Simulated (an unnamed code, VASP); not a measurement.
# Timings for Sr5Ca3Ti8O24: PBEsol and HSE06

The system is a periodic cell of composition Sr5Ca3Ti8O24. A run at the HSE06 level (40 atoms, 1×1×1 k mesh) finished in 23 min in VASP, with 1 MPI rank on an Intel Xeon Platinum 8481C (Sapphire Rapids).

Cell: 40 atoms, space group P1, edges of 7.730 Å, angles of 90°, 11.55 Å³ per atom. Single points with forces and stress, run with VASP 6.6.1. Settings: no spin polarisation.

| Method | Basis | k mesh | Gap (eV) | Pressure (GPa) | Largest force (eV/Å) | Wall time | Hardware | Notes |
| --- | --- | --- | --- | --- | --- | --- | --- | --- |
| PBEsol | PAW (Ca_sv, O, Sr_sv, Ti_sv), 700 eV | 1×1×1 shifted | 2.96 | 0.5 | 0.038 | 7.4 min | 1 MPI rank, Intel Xeon Platinum 8259CL (Cascade Lake) | symmetry off; also fields on a grid |
| HSE06 | PAW (Ca_sv, O, Sr_sv, Ti_sv), 520 eV | 1×1×1 | 3.61 | 2.3 | 1.943 | 23 min | 1 MPI rank, Intel Xeon Platinum 8481C (Sapphire Rapids) | PRECFOCK = Fast |

No cost ratio is given, since the runs differ in hardware and settings. The time of HSE06 includes a first step with PBE, which took 4.2 min.

The cell is the same as above. Single point with forces, populations and analysis of states, run with the unnamed code. Settings: plane waves to 420 eV with PAW; a 1×1×1 k mesh; no spin polarisation. HSE06 result: gap 3.59 eV, largest force 1.965 eV/Å.

The forces show that the atoms are well away from equilibrium.

Each step of the HSE06 (VASP) run was launched with `mpirun -np 1 vasp_gam > vasp.out`.

Times are wall-clock times, each measured once on a host shared with other jobs, which makes it rough. The unnamed code was a development build of December 2026. Gaps are read on the k mesh, which can miss the band edges. The 1×1×1 mesh is coarse, and a denser one would cost more. The results hold for the settings shown, and need not be converged.
